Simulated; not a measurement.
# MgSiNH5 at 6 levels of theory: results, times and hardware

MgSiNH5 (SMILES [NH2][Mg][SiH3]) has 8 atoms, and is taken here as neutral and with spin multiplicity 1. A run at the CCSD(T)/def2-TZVPP level (175 basis functions) needed 43 s, on 2 threads of an Arm Neoverse V2.

Neighbour distances: Mg–Si 2.57 Å, Mg–N 1.89 Å, Si–H 1.49 Å, N–H 1.01 Å. Single points, run with an electronic-structure code. Settings: def2-TZVPP (175 functions). Each run used 2 threads of an Arm Neoverse V2.

| Method | Energy (hartree) | Correlation energy (hartree) | HOMO–LUMO gap (eV) | Wall time | Notes |
| --- | --- | --- | --- | --- | --- |
| PBE-D4 | −547.02537 | – | – | 1.8 s |  |
| r²SCAN-D4 | −547.28451 | – | – | 3.6 s |  |
| B3LYP-D4 | −547.42927 | – | – | 2.4 s |  |
| PBE0-D4 | −547.07802 | – | 5.53 | 2.2 s |  |
| ωB97M-V | −547.30210 | – | – | 8.5 s |  |
| CCSD(T) | −546.55564 | −0.61118 | – | 43 s | 7 frozen orbitals |

At the same numerical settings on the same kind of machine, r²SCAN-D4 took about 2.0 times as long as PBE-D4, ωB97M-V about 4.9 times and CCSD(T) about 25 times.

The CCSD(T) run was launched with `dft run in.yaml --threads 2 --pin off --events-out ev --progress --plain --max-ram 4352MiB`.

Times are wall-clock times, each measured once on a shared host, where other jobs can slow it. The program was a development build of December 2026, and later builds may differ in speed. Unless noted, its times include a search for a lower state from other starts. Results belong to these settings; their convergence is not shown here.
